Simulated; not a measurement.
# GeSi3H at 3 levels of theory: results, times and hardware

GeSi3H (SMILES [Si]1[Si]2=[Ge][SiH]12) has 5 atoms, and is taken here as neutral and with spin multiplicity 2. A run at the CCSD(T)/def2-SVP level (91 basis functions) needed 20 s, on 2 threads of an AMD EPYC 7R43 (Zen 3). Every run below took under a minute.

Neighbour distances: Ge–Si 2.38 Å, Si–Si 2.31 to 2.41 Å, Si–H 1.50 Å. Single points, run with an electronic-structure code. Settings: unrestricted. Each run used 2 threads of an AMD EPYC 7R43 (Zen 3).

| Method | Basis | Energy (hartree) | Correlation energy (hartree) | Wall time | Notes |
| --- | --- | --- | --- | --- | --- |
| MP2 | def2-TZVPP (188 functions) | −2943.22547 | −0.54719 | 34 s | 24 frozen orbitals |
| CCSD(T) | def2-SVP (91 functions) | −2942.63470 | −0.52196 | 20 s | 24 frozen orbitals |

No cost ratio is given, since the runs differ in settings.

Another geometry was used too. Neighbour distances: Ge–Si 2.31 to 2.40 Å, Si–Si 2.30 to 2.68 Å, Si–H 1.49 Å. Single point, computed with an electronic-structure code. Settings: def2-SVP (91 functions); unrestricted; no search from other starts. r²SCAN-D4 took 7.5 s on 2 threads of an AMD EPYC 7R43 (Zen 3). Result: energy −2945.38604 hartree.

The CCSD(T)/def2-SVP run was launched with `dft run input.yaml --threads 2 --pin off --max-ram 4350MiB --events-out events.jsonl --progress --plain --runs-dir runs`.

Times are wall-clock times, each measured once on a shared host, where other jobs can slow it. The times of the program are those of a development build of December 2026. Unless noted, its times include a search for a lower state from other starts. The results hold for the settings shown, and need not be converged.
